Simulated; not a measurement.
# What PBE and r²SCAN cost for Ca2SiSe4

The system is a crystal of composition Ca2SiSe4. A run at the r²SCAN level (7 atoms, 6×6×6 k mesh) took 6.8 min, on 1 thread of an Arm Neoverse V2.

Cell: 7 atoms, space group I-42m, edges of 6.935 Å, angles of 119°, 119° and 91.7°, 34.18 Å³ per atom. Single points with forces, stress, bands on a path, DOS, Bader charges, populations and fields on a grid, computed with an electronic-structure code. Settings: a 6×6×6 k mesh; no spin polarisation. Each run used 1 thread of an Arm Neoverse V2.
- PBE (plane waves to 420 eV with PAW): 4.1 min; gap 2.38 eV, pressure 0.0 GPa, largest force 0.006 eV/Å
- r²SCAN (plane waves to 500 eV with PAW): 6.8 min; gap 2.78 eV, pressure −0.8 GPa, largest force 0.199 eV/Å

No ratio is drawn from the two times, since the runs differ in settings.

Starting cell: 7 atoms, space group I-42m, edges of 6.737 Å, angles of 117.4°, 117.4° and 94.5°, 31.98 Å³ per atom. Relaxation of cell and atoms, run with an electronic-structure code. Settings: plane waves to 500 eV with PAW; a 6×6×6 k mesh; no spin polarisation. r²SCAN+rVV10 took 1.9 min on 4 threads of an Intel Xeon Platinum 8259CL (Cascade Lake). Result: relaxed volume 32.40 Å³/atom, gap 2.77 eV.

The r²SCAN run was launched with `dft run input.yaml --threads 1 --pin off --max-ram 2560MiB --backend cpu --events-out ev --progress --plain --runs-dir out`.

Each time is the wall time of a single run on a shared host, where other jobs can slow it. The times of the program are those of a development build of December 2026. Gaps are read on the k mesh, which can miss the band edges. The results hold for the settings shown, and need not be converged.
